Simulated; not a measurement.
# Cd6Se4Br4 at 3 levels of theory: results, times and hardware

Cd6Se4Br4 has 14 atoms, and is taken here with a charge of −1 and with spin multiplicity 2. A run at the B3LYP-D4/def2-TZVP level (624 basis functions) took 25 s, on one NVIDIA H100 GPU and 2 threads of an AMD EPYC 7R13 (Zen 3), building on an earlier run.

Neighbour distances: Cd–Cd 3.13 to 3.54 Å, Cd–Br 2.47 to 2.48 Å, Cd–Se 2.48 to 2.84 Å. Single points, computed with an electronic-structure code. Settings: def2-TZVP (624 functions); unrestricted; no search from other starts; density fitting; core potential. Each one ran with one NVIDIA H100 GPU and 2 threads of an AMD EPYC 7R13 (Zen 3).
- PBE-D4 (started from an earlier run): 15 s; energy −20907.22354 hartree
- B3LYP-D4 (started from an earlier run): 25 s; energy −20910.77969 hartree
- PBE0-D4: 36 s; energy −20907.82944 hartree

No ratio to PBE-D4 is drawn for B3LYP-D4 or PBE0-D4, because of different settings or a start from an earlier run.

The B3LYP-D4 run was launched with `dft run in.yaml --threads 2 --pin off --events-out ev --progress --plain --max-ram 32768MiB --backend cuda --devices 0, --max-vram 18GiB`.

Each time is the wall time of a single run on a shared host, where other jobs can slow it. Other jobs may have used the GPU too. The program was a development build of December 2026, and later builds may differ in speed. Results belong to these settings; their convergence is not shown here.
